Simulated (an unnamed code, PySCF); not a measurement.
# How long does CCSD(T) take for TiSiH4OCl4?

TiSiH4OCl4 has 11 atoms, and is taken here as neutral and with spin multiplicity 1. A run at the CCSD(T)/def2-SVP level (155 basis functions) took 3.0 min in PySCF, on 4 threads of an Intel Xeon Platinum 8375C (Ice Lake).

Neighbour distances include: Ti–Cl 2.17 to 2.22 Å, Ti–O 2.21 Å, Si–O 1.71 Å, Si–H 1.48 to 1.49 Å. Single points, run with PySCF 2.14.0. Settings: density fitting. Hardware for each run: 4 threads of an Intel Xeon Platinum 8375C (Ice Lake).

| Method | Basis | Energy (hartree) | Correlation energy (hartree) | HOMO–LUMO gap (eV) | Dipole (D) | Wall time | Notes |
| --- | --- | --- | --- | --- | --- | --- | --- |
| PBE-D4 | def2-TZVPP (361 functions) | −3056.63249 | – | 3.21 | 3.92 | 41 s |  |
| SVWN5 | def2-TZVPP (361 functions) | −3048.17760 | – | 3.14 | 3.95 | 34 s |  |
| r²SCAN-D4 | def2-TZVPP (361 functions) | −3057.62139 | – | 3.53 | 4.08 | 61 s |  |
| B3LYP-D4 | def2-TZVPP (361 functions) | −3057.93577 | – | 4.88 | 4.14 | 26 s |  |
| PBE0-D4 | def2-TZVPP (361 functions) | −3056.80727 | – | 5.37 | 4.18 | 26 s |  |
| ωB97M-V | def2-TZVPP (361 functions) | −3057.60469 | – | 9.66 | 4.21 | 95 s |  |
| B2PLYP | def2-TZVPP (361 functions) | −3056.96542 | – | – | – | 23 s | 31 frozen orbitals |
| MP2 | def2-TZVPP (361 functions) | −3054.51097 | −1.58542 | – | – | 9.3 s | 31 frozen orbitals |
| CCSD(T) | def2-SVP (155 functions) | −3053.22799 | −1.26240 | – | – | 3.0 min | 31 frozen orbitals |

With matching settings and hardware, ωB97M-V/def2-TZVPP took about 2.3 times as long as PBE-D4/def2-TZVPP, B2PLYP/def2-TZVPP about 0.54 times and MP2/def2-TZVPP about 0.22 times. A ratio under one can come from fewer iterations or a quieter host. No ratio to PBE-D4/def2-TZVPP is drawn for CCSD(T)/def2-SVP, since the runs differ in settings.

Another geometry was used too. Neighbour distances include: Ti–Cl 2.17 to 2.22 Å, Ti–O 2.22 Å, Si–O 1.71 Å, Si–H 1.48 to 1.49 Å. Single points, run with the unnamed code. Settings: def2-TZVPP. Hardware for each run: 8 threads of an Intel Xeon 6975P-C (Granite Rapids).

| Method | Energy (hartree) | Dipole (D) | Notes |
| --- | --- | --- | --- |
| PBE-D4 | −3056.63242 | 3.91 | also forces |
| r²SCAN-D4 | −3057.62095 | 4.06 | also forces |
| PBE0-D4 | −3056.80725 | 4.17 | also forces |
| B2PLYP | −3056.96553 | – |  |
| MP2 | −3054.51139 | – |  |
| CCSD(T) | −3054.65913 | – |  |

The CCSD(T)/def2-SVP run was launched with `python input.py`.

Times are wall-clock times, each measured once on a shared host, where other jobs can slow it. The results hold for the settings shown, and need not be converged.
